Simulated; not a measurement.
AlNH2OCl: results and run times by method

AlNH2OCl (SMILES [NH2][Al]([O-])[Cl]) has 6 atoms, and is taken here with a charge of −1 and with spin multiplicity 1. A geometry optimisation at the PBE0-D4/def2-SVPD level (110 basis functions) finished in 40 s, on 1 thread of an Arm Neoverse N1. Every run below took under five minutes.

Neighbour distances at the start: Al–Cl 2.24 Å, Al–O 1.67 Å, Al–N 1.83 Å, N–H 1.02 Å. Geometry optimisations, run with an electronic-structure code. Settings: def2-SVPD (110 functions).

Method   Energy (hartree)  Wall time  Hardware
HF       −831.75092        19 s       1 thread, Arm Neoverse V2
PBE0-D4  −833.28998        40 s       1 thread, Arm Neoverse N1
ωB97M-V  −833.62702        1.8 min    1 thread, Arm Neoverse V2

No ratio to HF is drawn for PBE0-D4 or ωB97M-V, because of different hardware or possibly different numbers of steps.

The PBE0-D4 run was launched with:
    dft run input.yaml --threads 1 --pin off --max-ram 2560MiB --backend cpu --events-out ev --progress --plain --runs-dir out

Times are wall-clock times, each measured once on a host shared with other jobs, which makes it rough. The times of the program are those of a development build of December 2026. Unless noted, its times include a search for a lower state from other starts. Results belong to these settings; their convergence is not shown here.
